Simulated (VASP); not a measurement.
# How long does r²SCAN take for SmOCl?

The system is a crystal of composition SmOCl. A run at the r²SCAN+U level (6 atoms, 6×6×3 k mesh) finished in 17 min in VASP, with 1 MPI rank on an Intel Xeon Platinum 8259CL (Cascade Lake).

Cell: 6 atoms, space group P4/nmm, edges of 3.982, 3.982 and 6.721 Å, angles of 90°, 17.76 Å³ per atom. Single points with forces and stress, run with VASP 6.6.1.
- PBE+U (plane waves to 600 eV with PAW (Cl, O, Sm); 4×4×2 mesh; U = 6 eV on Sm; spin-polarised; also populations): 6.4 min with 1 MPI rank on an Intel Xeon Platinum 8488C (Sapphire Rapids); gap 2.35 eV, pressure 3.9 GPa, largest force 0.696 eV/Å, net moment 10.00 μB
- PBEsol (plane waves to 600 eV with PAW (Cl, O, Sm); 4×4×4 mesh; no spin polarisation): 6.5 min with 1 MPI rank on an AMD EPYC (Zen 5); no gap, pressure −5.6 GPa, largest force 0.412 eV/Å
- r²SCAN+U (plane waves to 520 eV with PAW (Cl, O, Sm); 6×6×3 mesh; U = 4.5 eV on Sm; spin-polarised; also populations and fields on a grid): 17 min with 1 MPI rank on an Intel Xeon Platinum 8259CL (Cascade Lake); gap 2.93 eV, pressure 1.9 GPa, largest force 0.591 eV/Å, net moment 0.00 μB

No ratio to PBE+U is drawn for r²SCAN+U, since the runs differ in hardware and settings. The time of r²SCAN+U includes a first step with PBE, which took 7.3 min.

Each step of the r²SCAN+U run was launched with `mpirun -np 1 vasp_std > vasp.out`.

Each time is the wall time of a single run on a host shared with other jobs, which makes it rough. Gaps are read on the k mesh, which can miss the band edges. Some runs may not have reached the lowest state. Results belong to these settings; their convergence is not shown here.
